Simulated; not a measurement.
# How long does B97 take for C2H3GaO?

C2H3GaO has 7 atoms, and is taken here with a charge of +1 and with spin multiplicity 2. A run at the B97/def2-mTZVPP level (113 basis functions) needed 7.0 s, on 2 threads of an Arm Neoverse V1. Every run below took under ten seconds.

Neighbour distances include: Ga–C 1.88 to 1.91 Å, C–O 1.34 Å, C–C 1.36 Å, Ga–H 1.53 Å. Single point with forces, run with an electronic-structure code. Settings: def2-mTZVPP (113 functions); unrestricted. B97 took 7.0 s on 2 threads of an Arm Neoverse V1. Result: energy −2077.58812 hartree.

Another geometry was used too. Neighbour distances include: Ga–C 1.95 to 2.00 Å, C–O 1.34 Å, C–C 1.30 Å, Ga–H 1.44 Å. The geometry need not be a minimum. Single point with forces, run with an electronic-structure code. Settings: x2c-TZVPPall (183 functions); unrestricted; no search from other starts. PBE took 3.9 s on 2 threads of an Arm Neoverse V1. Result: energy −2096.32712 hartree.

The B97/def2-mTZVPP run was launched with `dft run in.yaml --threads 2 --pin off --events-out ev --progress --plain --max-ram 4352MiB`.

Each time is the wall time of a single run on a host shared with other jobs, which makes it rough. The times of the program are those of a development build of December 2026. Unless noted, its times include a search for a lower state from other starts. Results belong to these settings; their convergence is not shown here.
